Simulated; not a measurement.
# What PBE and r²SCAN cost for YbFe2

The system is a crystal of composition YbFe2. A relaxation of cell and atoms at the r²SCAN level (6 atoms, 8×8×8 k mesh) took 83 s, on 8 threads of an Arm Neoverse V2.

Starting cell: 6 atoms, space group Fd-3m, edges of 5.130 Å, angles of 60°, 15.91 Å³ per atom. Relaxations of cell and atoms, run with an electronic-structure code. Further output: populations. Settings: an 8×8×8 k mesh; spin-polarised. Each one ran with 8 threads of an Arm Neoverse V2.
- PBE (plane waves to 420 eV with PAW): 28 s; relaxed volume 15.38 Å³/atom, no gap, net moment 6.88 μB
- PBEsol (plane waves to 420 eV with PAW): 35 s; relaxed volume 14.37 Å³/atom, no gap, net moment 6.07 μB
- r²SCAN (plane waves to 500 eV with PAW): 83 s; relaxed volume 16.19 Å³/atom, no gap, net moment 9.40 μB

No ratio to PBE is drawn for r²SCAN, since the runs differ in settings.

The r²SCAN run was launched with `dft run input.yaml --threads 8 --pin off --max-ram 14336MiB --backend cpu --events-out ev --progress --plain --runs-dir out`.

Times are wall-clock times, each measured once on a shared host, where other jobs can slow it. The times of the program are those of a development build of December 2026. With spin, its times can include a search for a lower state. Some runs may not have reached the lowest state. Results belong to these settings; their convergence is not shown here.
